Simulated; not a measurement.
# The cost of calculations on BSiPH6O

BSiPH6O (SMILES [SiH3]BOP) has 10 atoms, and is taken here as neutral and with spin multiplicity 1. A run at the r²SCAN-D4/def2-SVP level (94 basis functions) took 2.1 s, on 2 threads of an AMD EPYC (Zen 3). Every run below took under ten seconds.

Neighbour distances include: P–O 1.65 Å, B–Si 1.97 Å, B–O 1.33 Å, P–H 1.40 to 1.41 Å. Single points, computed with an electronic-structure code. Each one ran with 2 threads of an AMD EPYC (Zen 3).

| Method | Basis | Energy (hartree) | Wall time | Notes |
| --- | --- | --- | --- | --- |
| r²SCAN-D4 | def2-SVP (94 functions) | −734.14056 | 2.1 s | no search from other starts |
| HF | STO-3G (34 functions) | −724.25961 | 0.31 s |  |

No cost ratio is given, since the runs differ in settings.

The r²SCAN-D4/def2-SVP run was launched with `dft run input.yaml --threads 2 --pin off --max-ram 4350MiB --events-out events.jsonl --progress --plain --runs-dir runs`.

Each time is the wall time of a single run on a host shared with other jobs, which makes it rough. The program was a development build of December 2026, and later builds may differ in speed. Unless noted, its times include a search for a lower state from other starts. Results belong to these settings; their convergence is not shown here.
